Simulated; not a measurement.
# How long does CCSD(T) take for AlSiH4O?

AlSiH4O has 7 atoms, and is taken here as neutral and with spin multiplicity 2. A run at the CCSD(T)/def2-TZVPP level (171 basis functions) finished in 68 s, on 2 threads of an Intel Xeon 6975P-C (Granite Rapids). Every run below took under five minutes.

Neighbour distances: Al–Si 2.40 Å, Al–O 1.60 Å, Si–H 1.49 Å, H–H 0.75 Å. No bond of normal length joins AlSiH2O and H2, which come within 2.36 Å. Single points, run with an electronic-structure code. Settings: def2-TZVPP (171 functions); unrestricted. Each run used 2 threads of an Intel Xeon 6975P-C (Granite Rapids).
- PBE-D4: 3.8 s; energy −609.15714 hartree
- r²SCAN-D4: 6.0 s; energy −609.42865 hartree
- B3LYP-D4: 3.9 s; energy −609.57537 hartree
- PBE0-D4: 3.9 s; energy −609.19570 hartree
- ωB97M-V: 9.0 s; energy −609.43866 hartree
- CCSD(T) (11 frozen orbitals): 68 s; energy −608.50220 hartree, correlation energy −0.50060 hartree

No ratio to PBE-D4 is drawn for the higher levels, because of different settings or searches for a lower state.

The CCSD(T) run was launched with `dft run in.yaml --threads 2 --pin off --events-out ev --progress --plain --max-ram 4352MiB`.

Each time is the wall time of a single run on a shared host, where other jobs can slow it. The times of the program are those of a development build of December 2026. Unless noted, its times include a search for a lower state from other starts. The results hold for the settings shown, and need not be converged.
